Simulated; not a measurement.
# C3H6OZn at 2 levels of theory: results, times and hardware

C3H6OZn has 11 atoms, and is taken here as neutral and with spin multiplicity 1. A run at the r²SCAN-D4/def2-SVP level (117 basis functions) needed 2.9 s, on 2 threads of an Arm Neoverse V1.

Neighbour distances: Zn–C 2.29 Å, C–O 1.23 Å, C–C 1.52 Å, C–H 1.09 Å. Single points, run with an electronic-structure code. Each run used 2 threads of an Arm Neoverse V1.
- r²SCAN-D4 (def2-SVP, 117 functions; no search from other starts): 2.9 s; energy −1971.99096 hartree
- HF (STO-3G, 44 functions): 1.6 s; energy −1946.68345 hartree

No ratio is drawn from the two times, since the runs differ in settings.

The r²SCAN-D4/def2-SVP run was launched with `dft run input.yaml --threads 2 --pin off --max-ram 4350MiB --events-out events.jsonl --progress --plain --runs-dir runs`.

Times are wall-clock times, each measured once on a host shared with other jobs, which makes it rough. The times of the program are those of a development build of December 2026. Unless noted, its times include a search for a lower state from other starts. Results belong to these settings; their convergence is not shown here.
